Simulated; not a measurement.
# What LDA and CCSD(T) cost for C3H10AlN

C3H10AlN (SMILES C[CH](C)[AlH][NH2]) has 15 atoms, and is taken here as neutral and with spin multiplicity 1. A run at the CCSD(T)/def2-TZVPP level (306 basis functions) needed 15 s, on one NVIDIA H100 GPU and 2 threads of an AMD EPYC 7R13 (Zen 3). Every run below took under a minute.

Neighbour distances include: Al–N 1.77 Å, Al–C 1.97 Å, C–C 1.53 Å, Al–H 1.59 Å. Single points, run with an electronic-structure code.

| Method | Basis | Energy (hartree) | Correlation energy (hartree) | HOMO–LUMO gap (eV) | Dipole (D) | Wall time | Hardware | Notes |
| --- | --- | --- | --- | --- | --- | --- | --- | --- |
| LDA | def2-TZVPP (306 functions) | −414.96759 | – | 4.66 | – | 7.0 s | 1 × NVIDIA H100 + 2 threads, AMD EPYC 7R13 (Zen 3) |  |
| revPBE-D4 | def2-TZVPP (306 functions) | −417.54962 | – | 4.91 | – | 6.0 s | 1 × NVIDIA H100 + 2 threads, AMD EPYC 7R13 (Zen 3) |  |
| B97M-V | def2-TZVPP (306 functions) | −417.56939 | – | 5.29 | – | 10 s | 1 × NVIDIA H100 + 2 threads, AMD EPYC 7R13 (Zen 3) |  |
| r²SCAN-D4 | def2-TZVPP (306 functions) | −417.49641 | – | 5.40 | 1.06 | 8.1 s | 1 × NVIDIA H100 + 2 threads, AMD EPYC 7R13 (Zen 3) | also forces |
| HSE06-D4 | def2-TZVPP (306 functions) | −417.28996 | – | 6.05 | – | 8.0 s | 1 × NVIDIA H100 + 2 threads, AMD EPYC 7R13 (Zen 3) |  |
| PBE0-D4 | def2-TZVPP (306 functions) | −417.30757 | – | 6.82 | – | 7.0 s | 1 × NVIDIA H100 + 2 threads, AMD EPYC 7R13 (Zen 3) |  |
| r²SCANh-D4 | def2-TZVPP (306 functions) | −417.48822 | – | 6.11 | – | 11 s | 1 × NVIDIA H100 + 2 threads, AMD EPYC 7R13 (Zen 3) |  |
| PBE-QIDH | def2-TZVPP (306 functions) | −417.19008 | – | – | – | 12 s | 1 × NVIDIA H100 + 2 threads, AMD EPYC 7R13 (Zen 3) | 9 frozen orbitals |
| MP2 | cc-pV(Q+d)Z (584 functions) | −416.80343 | −0.88754 | – | – | 14 s | 1 × NVIDIA H100 + 2 threads, AMD EPYC 7R13 (Zen 3) | 9 frozen orbitals |
| RPA@PBE | def2-TZVPP (306 functions) | −417.26496 | −1.41369 | – | – | 11 s | 1 × NVIDIA H100 + 2 threads, AMD EPYC 7R13 (Zen 3) | 9 frozen orbitals |
| CCSD(T) | def2-SVP (124 functions) | −416.38144 | −0.76063 | – | – | 20 s | 2 threads, AMD EPYC 7R13 (Zen 3) | 9 frozen orbitals |
| CCSD(T) | def2-TZVPP (306 functions) | −416.82159 | −0.91924 | – | – | 15 s | 1 × NVIDIA H100 + 2 threads, AMD EPYC 7R13 (Zen 3) | 9 frozen orbitals |

No ratio to LDA/def2-TZVPP is drawn for the higher levels, because of different hardware or settings or a GPU on a shared host.

The CCSD(T)/def2-TZVPP run was launched with `dft run in.yaml --threads 2 --pin off --events-out ev --progress --plain --max-ram 32768MiB --backend cuda --devices 0, --max-vram 18GiB`.

Times are wall-clock times, each measured once on a host shared with other jobs, which makes it rough. Other jobs may have used the GPU too. The program was a development build of December 2026, and later builds may differ in speed. Unless noted, its times include a search for a lower state from other starts. Results belong to these settings; their convergence is not shown here.
